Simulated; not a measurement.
What PBE and HSE06 cost for TiOF2

The system is a crystal of composition TiOF2. A run at the HSE06 level (4 atoms, 6×6×6 k mesh) took 13 min, on 1 thread of an Intel Xeon Platinum 8488C (Sapphire Rapids).

Cell: 4 atoms, space group P4mm, edges of 3.919, 3.919 and 3.851 Å, angles of 90°, 14.79 Å³ per atom. Single points with forces, stress, bands on a path, DOS, populations and fields on a grid, run with an electronic-structure code. Settings: plane waves to 420 eV with PAW; a 6×6×6 k mesh; no spin polarisation. Each run used 1 thread of an Intel Xeon Platinum 8488C (Sapphire Rapids).

Method  Gap (eV)  Pressure (GPa)  Largest force (eV/Å)  Wall time  Notes
PBE     2.98      0.0             0.006                 45 s       also Bader charges
HSE06   4.94      −4.6            0.868                 13 min

No ratio is drawn from the two times, since the runs differ in settings. The gap is 1.96 eV wider with HSE06 than with PBE.

The HSE06 run was launched with:
    dft run input.yaml --threads 1 --pin off --max-ram 2560MiB --backend cpu --events-out ev --progress --plain --runs-dir out

Each time is the wall time of a single run on a host shared with other jobs, which makes it rough. The times of the program are those of a development build of December 2026. Gaps are read on the k mesh, which can miss the band edges. The results hold for the settings shown, and need not be converged.
